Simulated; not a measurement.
# C2H10N2Si at 11 levels of theory: results, times and hardware

C2H10N2Si (SMILES NC[SiH2]CN) has 15 atoms, and is taken here as neutral and with spin multiplicity 1. A run at the CCSD(T)/def2-TZVPP level (306 basis functions) took 17 min, on 4 threads of an Arm Neoverse V1.

Neighbour distances include: Si–C 1.89 Å, C–N 1.46 Å, Si–H 1.49 Å, N–H 1.01 to 1.02 Å. Single points, run with an electronic-structure code. Hardware for each run: 4 threads of an Arm Neoverse V1.

| Method | Basis | Energy (hartree) | Correlation energy (hartree) | HOMO–LUMO gap (eV) | Dipole (D) | Wall time | Notes |
| --- | --- | --- | --- | --- | --- | --- | --- |
| LDA | def2-TZVPP (306 functions) | −478.45878 | – | 4.78 | – | 1.8 s |  |
| BLYP-D4 | def2-TZVPP (306 functions) | −481.22887 | – | 4.80 | – | 3.1 s |  |
| B97M-V | def2-TZVPP (306 functions) | −481.20839 | – | 5.53 | – | 12 s |  |
| r²SCAN-D4 | def2-TZVPP (306 functions) | −481.16254 | – | 5.75 | 1.80 | 6.5 s | also forces |
| HSE06-D4 | def2-TZVPP (306 functions) | −480.94284 | – | 6.39 | – | 4.7 s |  |
| PBE0-D4 | def2-TZVPP (306 functions) | −480.96131 | – | 7.16 | – | 4.1 s |  |
| r²SCAN0-D4 | def2-TZVPP (306 functions) | −481.14013 | – | 7.75 | – | 7.0 s |  |
| B2PLYP | def2-TZVPP (306 functions) | −481.01224 | – | – | – | 8.5 s | 9 frozen orbitals |
| MP2 | def2-QZVPP (598 functions) | −480.45459 | −0.97527 | – | – | 41 s | 9 frozen orbitals |
| RPA@PBE | def2-TZVPP (306 functions) | −480.93971 | −1.53407 | – | – | 8.5 s | 9 frozen orbitals |
| CCSD(T) | def2-TZVPP (306 functions) | −480.46591 | −1.00498 | – | – | 17 min | 9 frozen orbitals |

With matching settings and hardware, B2PLYP/def2-TZVPP took about 4.7 times as long as LDA/def2-TZVPP, RPA@PBE/def2-TZVPP about 4.7 times and CCSD(T)/def2-TZVPP about 580 times. No ratio to LDA/def2-TZVPP is drawn for r²SCAN-D4/def2-TZVPP or MP2/def2-QZVPP, since the runs differ in settings.

The CCSD(T)/def2-TZVPP run was launched with `dft run in.yaml --threads 4 --pin off --events-out ev --progress --plain --max-ram 10444MiB`.

Times are wall-clock times, each measured once on a host shared with other jobs, which makes it rough. The program was a development build of December 2026, and later builds may differ in speed. Unless noted, its times include a search for a lower state from other starts. Results belong to these settings; their convergence is not shown here.
